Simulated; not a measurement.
# How long does B3LYP take for AlNH2Cl?

AlNH2Cl (SMILES [NH-][AlH][Cl]) has 5 atoms, and is taken here with a charge of −1 and with spin multiplicity 1. A geometry optimisation at the B3LYP-D4/cc-pVDZ level (60 basis functions) took 12 s, on 1 thread of an AMD EPYC 7R43 (Zen 3). Every run below took under a minute.

Neighbour distances at the start: Al–Cl 2.12 Å, Al–N 1.71 Å, Al–H 1.61 Å, N–H 1.02 Å. Geometry optimisations, computed with an electronic-structure code.

| Method | Basis | Energy (hartree) | Wall time | Hardware |
| --- | --- | --- | --- | --- |
| B3LYP-D4 | cc-pVDZ (60 functions) | −758.71507 | 12 s | 1 thread, AMD EPYC 7R43 (Zen 3) |
| PBE0-D4 | def2-SVP (60 functions) | −758.07242 | 26 s | 1 thread, Intel Xeon at 2.5 GHz (Skylake/Cascade Lake) |

No cost ratio is given, since the runs differ in hardware and settings.

The B3LYP-D4/cc-pVDZ run was launched with `dft run input.yaml --threads 1 --pin off --max-ram 2048MiB --backend cpu --events-out ev --progress --plain --runs-dir out`.

Each time is the wall time of a single run on a host shared with other jobs, which makes it rough. The times of the program are those of a development build of December 2026. Unless noted, its times include a search for a lower state from other starts. The results hold for the settings shown, and need not be converged.
